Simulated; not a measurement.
Timings for CH2FSi: PBE, CCSD(T) and more

CH2FSi has 5 atoms, and is taken here as neutral and with spin multiplicity 2. A run at the CCSD(T)/def2-TZVPP level (132 basis functions) needed 59 s, on 2 threads of an Arm Neoverse V1. Every run below took under five minutes.

Neighbour distances: C–F 1.28 Å, Si–H 1.53 Å. No bond of normal length joins CF and SiH2, which come within 2.77 Å. Single points, computed with an electronic-structure code. Settings: def2-TZVPP (132 functions); unrestricted. Each run used 2 threads of an Arm Neoverse V1.

Method     Energy (hartree)  Correlation energy (hartree)  Wall time  Notes
PBE-D4     −428.15872        –                             16 s
r²SCAN-D4  −428.35708        –                             32 s
B3LYP-D4   −428.48825        –                             15 s
PBE0-D4    −428.18567        –                             16 s
ωB97M-V    −428.39728        –                             35 s
CCSD(T)    −427.77753        −0.51747                      59 s       7 frozen orbitals

No ratio to PBE-D4 is drawn for the higher levels, because of different settings or searches for a lower state. ⟨S²⟩ of the unrestricted determinant reaches 1.09, against 0.75 for a pure spin state. The T1 diagnostic reaches 0.060, so coupled cluster is less dependable here than usual.

The CCSD(T) run was launched with:
    dft run in.yaml --threads 2 --pin off --events-out ev --progress --plain --max-ram 4352MiB

Each time is the wall time of a single run on a shared host, where other jobs can slow it. The times of the program are those of a development build of December 2026. Unless noted, its times include a search for a lower state from other starts. The results hold for the settings shown, and need not be converged.
